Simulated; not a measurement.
The cost of calculations on AlB2NH3

AlB2NH3 (SMILES [AlH].[B][N]B) has 7 atoms, and is taken here as neutral and with spin multiplicity 2. A run at the r²SCAN-D4/def2-SVP level (75 basis functions) needed 4.8 s, on 1 thread of an Arm Neoverse V1. Every run below took under ten seconds.

Neighbour distances: B–N 1.27 to 1.36 Å, Al–H 1.60 Å, B–H 1.20 Å. No bond of normal length joins AlH and B2NH2, which come within 2.43 Å. Single points, run with an electronic-structure code. Settings: unrestricted. Hardware for each run: 1 thread of an Arm Neoverse V1.

Method     Basis                    Energy (hartree)  Wall time  Notes
r²SCAN-D4  def2-SVP (75 functions)  −348.31384        4.8 s      no search from other starts
HF         STO-3G (27 functions)    −343.09452        0.36 s

No cost ratio is given, since the runs differ in settings. ⟨S²⟩ of the unrestricted determinant reaches 0.92, against 0.75 for a pure spin state.

The r²SCAN-D4/def2-SVP run was launched with:
    dft run input.yaml --threads 1 --pin off --max-ram 2610MiB --events-out events.jsonl --progress --plain --runs-dir runs

Times are wall-clock times, each measured once on a host shared with other jobs, which makes it rough. The program was a development build of December 2026, and later builds may differ in speed. Unless noted, its times include a search for a lower state from other starts. Results belong to these settings; their convergence is not shown here.
